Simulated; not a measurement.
# The cost of calculations on Ag2F

Ag2F has 3 atoms, and is taken here with a charge of +1 and with spin multiplicity 1. A run at the PBE0-D4/def2-TZVP level (111 basis functions) took 1.0 s, on 4 threads of an Arm Neoverse V1.

Neighbour distances: Ag–Ag 2.72 Å, Ag–F 2.22 Å. Single points, run with an electronic-structure code. Settings: def2-TZVP (111 functions); core potential. Hardware for each run: 4 threads of an Arm Neoverse V1.

| Method | Energy (hartree) | HOMO–LUMO gap (eV) | Wall time | Notes |
| --- | --- | --- | --- | --- |
| PBE-D4 | −393.53293 | 2.34 | 0.85 s | no search from other starts; started from an earlier run |
| r²SCAN-D4 | −393.65823 | 2.79 | 1.9 s | no search from other starts; started from an earlier run |
| PBE0-D4 | −393.49739 | 4.92 | 1.0 s |  |

No ratio to PBE-D4 is drawn for r²SCAN-D4 or PBE0-D4, because of different settings or a start from an earlier run.

The PBE0-D4 run was launched with `dft run in.yaml --threads 4 --pin off --events-out ev --progress --plain --max-ram 3916MiB`.

Each time is the wall time of a single run on a shared host, where other jobs can slow it. The times of the program are those of a development build of December 2026. Unless noted, its times include a search for a lower state from other starts. The results hold for the settings shown, and need not be converged.
